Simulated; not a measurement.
# Si18CN23 at 2 levels of theory: results, times and hardware

The system is a supercell of composition Si18CN23. A run at the HSE06 level (42 atoms, 1×1×1 shifted k mesh) finished in 14 s, on one NVIDIA H100 GPU and 4 threads of an AMD EPYC 7R13 (Zen 3).

Cell: 42 atoms, edges of 7.625, 7.625 and 8.731 Å, angles of 90°, 90° and 120°, 10.47 Å³ per atom. Single points with forces, populations and analysis of states, computed with an electronic-structure code. Settings: a 1×1×1 shifted k mesh; spin-polarised; symmetry off. Each run used one NVIDIA H100 GPU and 4 threads of an AMD EPYC 7R13 (Zen 3).

| Method | Basis | Gap (eV) | Largest force (eV/Å) | Net moment (μB) | Wall time |
| --- | --- | --- | --- | --- | --- |
| r²SCAN | PAW, 500 eV | 2.00 | 0.233 | 1.00 | 5.7 s |
| HSE06 | PAW, 420 eV | 2.82 | 0.306 | 1.00 | 14 s |

No cost ratio is given, since the runs differ in settings.

Starting cell: 42 atoms, edges of 7.625, 7.625 and 8.731 Å, angles of 90°, 90° and 120°, 10.47 Å³ per atom. Its atoms' positions may differ from those above. Relaxation of the atoms, computed with an electronic-structure code. Further output: populations and analysis of states. Settings: plane waves to 420 eV with PAW; a 1×1×1 shifted k mesh; spin-polarised; symmetry off. HSE06 took 9.3 s on one NVIDIA GB200 GPU and 8 threads of an Arm Neoverse V2. Result: gap 2.86 eV, net moment 1.00 μB.

The HSE06 (single point) run was launched with `dft run in.yaml --threads 4 --pin off --max-ram 38950MiB --runs-dir r --events-out ev --progress --plain --backend cuda --devices 0, --max-vram 37GiB`.

Each time is the wall time of a single run on a host shared with other jobs, which makes it rough. Other jobs may have used the GPU too. The times of the program are those of a development build of December 2026. With spin, its times can include a search for a lower state. Gaps lie between the cell's highest filled and lowest empty level on the k mesh. The 1×1×1 mesh is coarse, and a denser one would cost more. The results hold for the settings shown, and need not be converged.
